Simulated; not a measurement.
# C5H7FO at 3 levels of theory: results, times and hardware

C5H7FO (SMILES O=CC1(F)CCC1) has 14 atoms, and is taken here as neutral and with spin multiplicity 1. A run at the CCSD(T)/def2-SVP level (133 basis functions) finished in 13 s, on 2 threads of an Intel Xeon 6975P-C (Granite Rapids).

Neighbour distances: C–F 1.38 Å, C–O 1.20 Å, C–C 1.52 to 1.55 Å, C–H 1.10 to 1.12 Å. Single points, computed with an electronic-structure code. Each one ran with 2 threads of an Intel Xeon 6975P-C (Granite Rapids).

| Method | Basis | Energy (hartree) | Correlation energy (hartree) | Wall time | Notes |
| --- | --- | --- | --- | --- | --- |
| MP2 | def2-TZVPP (315 functions) | −369.12318 | −1.30000 | 7.8 s | 7 frozen orbitals |
| CCSD(T) | def2-SVP (133 functions) | −368.52313 | −1.12849 | 13 s | 7 frozen orbitals |

No cost ratio is given, since the runs differ in settings.

Another geometry was used too. Neighbour distances: C–F 1.38 Å, C–O 1.20 Å, C–C 1.50 to 1.54 Å, C–H 1.09 to 1.11 Å. Single point, computed with an electronic-structure code. Settings: def2-SVP (133 functions); no search from other starts. r²SCAN-D4 took 1.4 s on 2 threads of an Intel Xeon 6975P-C (Granite Rapids). Result: energy −369.29470 hartree, HOMO–LUMO gap 4.26 eV.

The CCSD(T)/def2-SVP run was launched with `dft run input.yaml --threads 2 --pin off --max-ram 5220MiB --events-out events.jsonl --progress --plain --runs-dir runs`.

Each time is the wall time of a single run on a host shared with other jobs, which makes it rough. The program was a development build of December 2026, and later builds may differ in speed. Unless noted, its times include a search for a lower state from other starts. Results belong to these settings; their convergence is not shown here.
